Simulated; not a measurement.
# How long does r²SCAN take for CAlPS?

CAlPS has 4 atoms, and is taken here as neutral and with spin multiplicity 3, which need not be its ground state. A run at the r²SCAN-D4/def2-SVP level (68 basis functions) took 8.4 s, on 1 thread of an Intel Xeon at 2.5 GHz (Skylake/Cascade Lake). Every run below took under ten seconds.

Neighbour distances: Al–S 2.21 Å, C–S 1.90 Å, C–P 1.65 Å, Al–C 1.98 Å. Single points, computed with an electronic-structure code. Settings: unrestricted. Each one ran with 1 thread of an Intel Xeon at 2.5 GHz (Skylake/Cascade Lake).

| Method | Basis | Energy (hartree) | Wall time | Notes |
| --- | --- | --- | --- | --- |
| r²SCAN-D4 | def2-SVP (68 functions) | −1019.55859 | 8.4 s | no search from other starts |
| HF | STO-3G (32 functions) | −1006.39022 | 8.4 s |  |

No cost ratio is given, since the runs differ in settings. ⟨S²⟩ of the unrestricted determinant reaches 2.56, against 2.00 for a pure spin state. A busy host probably lengthened the run of HF/STO-3G.

The r²SCAN-D4/def2-SVP run was launched with `dft run input.yaml --threads 1 --pin off --max-ram 2610MiB --events-out events.jsonl --progress --plain --runs-dir runs`.

Times are wall-clock times, each measured once on a host shared with other jobs, which makes it rough. The times of the program are those of a development build of December 2026. Unless noted, its times include a search for a lower state from other starts. The results hold for the settings shown, and need not be converged.
